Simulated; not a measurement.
What PBE and CCSD(T) cost for CH7BO3Si

CH7BO3Si (SMILES COB(O)O[SiH3]) has 13 atoms, and is taken here as neutral and with spin multiplicity 1. A run at the CCSD(T)/def2-TZVPP level (295 basis functions) finished in 4.7 s, on one NVIDIA H100 GPU and 2 threads of an AMD EPYC 7R13 (Zen 3). Every run below took under ten seconds.

Neighbour distances include: Si–O 1.65 Å, C–O 1.41 Å, B–O 1.36 to 1.37 Å, Si–H 1.48 to 1.49 Å. Single points, computed with an electronic-structure code. Each run used one NVIDIA H100 GPU and 2 threads of an AMD EPYC 7R13 (Zen 3).

Method     Basis                       Energy (hartree)  Correlation energy (hartree)  HOMO–LUMO gap (eV)  Dipole (D)  Wall time  Notes
PBE-D4     def2-TZVPP (295 functions)  −582.16072        –                             6.57                2.95        2.5 s      also forces
r²SCAN-D4  def2-TZVPP (295 functions)  −582.47366        –                             7.45                3.01        3.6 s      also forces
PBE0-D4    def2-TZVPP (295 functions)  −582.20548        –                             8.96                –           2.2 s
ωB97M-V    def2-TZVPP (295 functions)  −582.52706        –                             12.78               3.07        3.8 s      also forces
ωB97X-V    def2-TZVPP (295 functions)  −582.51103        –                             13.33               –           3.0 s
B2PLYP     def2-TZVPP (295 functions)  −582.32498        –                             –                   –           2.9 s      10 frozen orbitals
MP2        def2-QZVPP (565 functions)  −581.69558        −1.18345                      –                   –           3.4 s      10 frozen orbitals
CCSD(T)    def2-TZVPP (295 functions)  −581.66837        −1.17992                      –                   –           4.7 s      10 frozen orbitals

No ratio to PBE-D4/def2-TZVPP is drawn for the higher levels, because of different settings or a GPU on a shared host.

The CCSD(T)/def2-TZVPP run was launched with:
    dft run in.yaml --threads 2 --pin off --events-out ev --progress --plain --max-ram 32768MiB --backend cuda --devices 0, --max-vram 18GiB

Each time is the wall time of a single run on a host shared with other jobs, which makes it rough. Other jobs may have used the GPU too. The program was a development build of December 2026, and later builds may differ in speed. Unless noted, its times include a search for a lower state from other starts. Results belong to these settings; their convergence is not shown here.
